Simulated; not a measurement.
# Li16S3O5 at 2 levels of theory: results, times and hardware

The system is a periodic cell of composition Li16S3O5. A run at the HSE06 level (96 atoms, 1×1×1 k mesh) took 2.8 min, on 7 threads of an Arm Neoverse V2.

Cell: 96 atoms, space group P1, edges of 10.122 Å, angles of 90°, 10.80 Å³ per atom. Single point with forces, populations and analysis of states, run with an electronic-structure code. Settings: plane waves to 420 eV with PAW; a 1×1×1 k mesh; no spin polarisation. HSE06 took 2.8 min on 7 threads of an Arm Neoverse V2. Result: gap 4.47 eV, largest force 0.097 eV/Å.

Starting cell: 96 atoms, space group P1, edges of 9.978 Å, angles of 90°, 10.35 Å³ per atom. Relaxation of the atoms and part of the cell, run with an electronic-structure code. Further output: populations. Settings: plane waves to 420 eV with PAW; a 1×1×1 shifted k mesh; no spin polarisation; symmetry off. PBEsol took 5.1 min on 7 threads of an Arm Neoverse V2. Result: relaxed volume 10.80 Å³/atom, gap 3.62 eV.

The HSE06 run was launched with `dft run in.yaml --threads 7 --pin off --max-ram 13300MiB --runs-dir r --events-out ev --progress --plain`.

Times are wall-clock times, each measured once on a shared host, where other jobs can slow it. The times of the program are those of a development build of December 2026. Gaps are read on the k mesh, which can miss the band edges. The results hold for the settings shown, and need not be converged.
